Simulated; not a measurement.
# The cost of calculations on SnH4S

SnH4S has 6 atoms, and is taken here as neutral and with spin multiplicity 1. A run at the CCSD(T)/def2-TZVPP level (148 basis functions) needed 17 s, on 2 threads of an Arm Neoverse V2. Every run below took under a minute.

Neighbour distances: Sn–S 2.70 Å, Sn–H 1.77 to 2.12 Å, S–H 1.34 to 1.63 Å. The geometry comes from a search for a transition state. Single points, computed with an electronic-structure code. Settings: core potential. Each run used 2 threads of an Arm Neoverse V2.

| Method | Basis | Energy (hartree) | Correlation energy (hartree) | HOMO–LUMO gap (eV) | Wall time | Notes |
| --- | --- | --- | --- | --- | --- | --- |
| BLYP-D4 | def2-TZVPP (148 functions) | −614.81834 | – | – | 1.1 s |  |
| PBE-D4 | def2-TZVPP (148 functions) | −614.69458 | – | – | 1.0 s |  |
| B97M-V | def2-TZVPP (148 functions) | −614.76612 | – | – | 6.0 s |  |
| r²SCAN-D4 | def2-TZVPP (148 functions) | −614.91962 | – | – | 2.7 s |  |
| B3LYP-D4 | def2-TZVPP (148 functions) | −614.97188 | – | – | 1.4 s |  |
| PBE0-D4 | def2-TZVPP (148 functions) | −614.73137 | – | 5.09 | 1.4 s |  |
| ωB97M-V | def2-TZVPP (148 functions) | −614.77258 | – | – | 5.5 s |  |
| B2PLYP | def2-TZVPP (148 functions) | −614.51946 | – | – | 2.9 s | 9 frozen orbitals |
| MP2 | def2-QZVPP (272 functions) | −613.93893 | −0.77249 | – | 6.5 s | 9 frozen orbitals |
| RPA@PBE | def2-TZVPP (148 functions) | −613.97008 | −0.85323 | – | 2.5 s | 9 frozen orbitals |
| CCSD(T) | def2-TZVPP (148 functions) | −613.73811 | −0.58499 | – | 17 s | 9 frozen orbitals |

At the same numerical settings on the same kind of machine, B2PLYP/def2-TZVPP took about 2.9 times as long as PBE-D4/def2-TZVPP, RPA@PBE/def2-TZVPP about 2.5 times and CCSD(T)/def2-TZVPP about 17 times. No ratio to PBE-D4/def2-TZVPP is drawn for MP2/def2-QZVPP, since the runs differ in settings.

The CCSD(T)/def2-TZVPP run was launched with `dft run in.yaml --threads 2 --pin off --events-out ev --progress --plain --max-ram 4352MiB`.

Times are wall-clock times, each measured once on a shared host, where other jobs can slow it. The program was a development build of December 2026, and later builds may differ in speed. Unless noted, its times include a search for a lower state from other starts. Results belong to these settings; their convergence is not shown here.
